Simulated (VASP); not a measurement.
What PBE and r²SCAN cost for Ti2N

The system is a slab of composition Ti2N. A run at the r²SCAN level (3 atoms, 18×18×1 k mesh) took 44 min in VASP, with 1 MPI rank on an Intel Xeon.

Cell: 3 atoms, edges of 2.957, 2.957 and 30.000 Å, angles of 90°, 90° and 120°. Single points with forces, stress and populations, run with VASP 6.6.1. Settings: an 18×18×1 k mesh; spin-polarised. Each one ran with 1 MPI rank on an Intel Xeon.

Method      Basis                   Gap (eV)  Largest force (eV/Å)  Net moment (μB)  Wall time
PBE-D3(BJ)  PAW (N, Ti_sv), 520 eV  none      0.047                 1.05             16 min
r²SCAN      PAW (N, Ti_sv), 580 eV  none      0.088                 1.13             44 min

No cost ratio is given, since the runs differ in settings. The time of r²SCAN includes a first step with PBE, which took 15 min.

Each step of the r²SCAN run was launched with:
    mpirun -np 1 vasp_std > vasp.out

Times are wall-clock times, each measured once on a shared host, where other jobs can slow it. Results belong to these settings; their convergence is not shown here.
